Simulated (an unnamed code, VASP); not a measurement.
Ga2AsN at 3 levels of theory: results, times and hardware

The system is a crystal of composition Ga2AsN. A run at the r²SCAN level (4 atoms, 8×8×8 k mesh) needed 24 min in VASP, with 1 MPI rank on an Intel Xeon.

Cell: 4 atoms, space group R-3m, edges of 6.250 Å, angles of 30.5°, 13.98 Å³ per atom. Single points with forces and stress, computed with VASP 6.6.1. Settings: no spin polarisation. Each one ran with 1 MPI rank on an Intel Xeon.

Method  Basis                      k mesh  Gap (eV)  Pressure (GPa)  Largest force (eV/Å)  Wall time  Notes
PBE     PAW (As, Ga_d, N), 600 eV  8×8×8   none      4.5             0.076                 5.0 min
PBEsol  PAW (As, Ga_d, N), 600 eV  6×6×6   none      −0.6            0.232                 3.1 min    also fields on a grid
r²SCAN  PAW (As, Ga_d, N), 660 eV  8×8×8   none      0.2             0.023                 24 min

No ratio to PBE is drawn for r²SCAN, since the runs differ in settings. The time of r²SCAN includes a first step with PBE, which took 6.1 min.

Starting cell: 4 atoms, space group R-3m, edges of 6.665 Å, angles of 28.3°, 14.66 Å³ per atom. Relaxation of cell and atoms, run with the unnamed code. Settings: plane waves to 500 eV with PAW; an 8×8×8 k mesh; no spin polarisation; r²SCAN. Result: relaxed volume 13.98 Å³/atom, no gap.

Each step of the r²SCAN (VASP) run was launched with:
    mpirun -np 1 vasp_std > vasp.out

Each time is the wall time of a single run on a shared host, where other jobs can slow it. The results hold for the settings shown, and need not be converged.
